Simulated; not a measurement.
# B47GeN48: results and run times by method

The system is a supercell of composition B47GeN48 with a charge of +1 per cell. A run at the HSE06 level (96 atoms, 1×1×1 shifted k mesh) took 11 s, on one NVIDIA GB200 GPU and 8 threads of an Arm Neoverse V2. Every run below took under a minute.

Cell: 96 atoms, edges of 7.623, 8.802 and 8.407 Å, angles of 90°, 5.88 Å³ per atom. Single point with forces, populations and analysis of states, run with an electronic-structure code. Settings: plane waves to 420 eV with PAW; a 1×1×1 shifted k mesh; no spin polarisation; symmetry off. HSE06 took 11 s on one NVIDIA GB200 GPU and 8 threads of an Arm Neoverse V2. Result: gap 7.65 eV, largest force 0.262 eV/Å.

Starting cell: 96 atoms, edges of 7.623, 8.802 and 8.407 Å, angles of 90°, 5.88 Å³ per atom. Its atoms' positions may differ from those above. Relaxation of the atoms, computed with an electronic-structure code. Further output: populations. Settings: plane waves to 420 eV with PAW; a 1×1×1 shifted k mesh; no spin polarisation; symmetry off. PBEsol took 4.0 s on one NVIDIA GB200 GPU and 8 threads of an Arm Neoverse V2. Result: gap 6.03 eV.

The HSE06 run was launched with `dft run in.yaml --threads 8 --pin off --max-ram 118750MiB --runs-dir r --events-out ev --progress --plain --backend cuda --devices 0, --max-vram 170GiB`.

Each time is the wall time of a single run on a shared host, where other jobs can slow it. Other jobs may have used the GPU too. The times of the program are those of a development build of December 2026. Gaps lie between the cell's highest filled and lowest empty level on the k mesh. The 1×1×1 mesh is coarse, and a denser one would cost more. The results hold for the settings shown, and need not be converged.
